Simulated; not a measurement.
# The cost of calculations on WCl2

WCl2 has 3 atoms, and is taken here as neutral and with spin multiplicity 7, which need not be its ground state. A run at the RPA@PBE/def2-SVP level (68 basis functions) finished in 23 s, on 1 thread of an AMD EPYC 7R13 (Zen 3).

Neighbour distances: W–Cl 2.27 Å. Single points, run with an electronic-structure code. Settings: def2-SVP (68 functions); unrestricted; core potential. Each run used 1 thread of an AMD EPYC 7R13 (Zen 3).

| Method | Energy (hartree) | Correlation energy (hartree) | Dipole (D) | Wall time | Notes |
| --- | --- | --- | --- | --- | --- |
| PBE | −986.71430 | – | – | 18 s |  |
| revPBE | −986.95807 | – | – | 19 s |  |
| r²SCAN | −987.04043 | – | 0.47 | 67 s | also forces |
| HF | −985.03203 | – | – | 5.5 s |  |
| B3LYP | −987.09068 | – | – | 22 s |  |
| PBE0 | −986.73766 | – | 0.44 | 11 s | also forces |
| ωB97M-V | −986.89063 | – | 4.34 | 3.3 min | also forces |
| B2PLYP | −986.52425 | – | – | 56 s | 14 frozen orbitals |
| RPA@PBE | −985.60670 | −0.64264 | – | 23 s | 14 frozen orbitals |

No ratio to PBE is drawn for the higher levels, because of different settings or searches for a lower state.

The RPA@PBE run was launched with `dft run in.yaml --threads 1 --pin off --events-out ev --progress --plain --max-ram 4096MiB --backend cpu`.

Each time is the wall time of a single run on a host shared with other jobs, which makes it rough. The times of the program are those of a development build of December 2026. Unless noted, its times include a search for a lower state from other starts. Results belong to these settings; their convergence is not shown here.
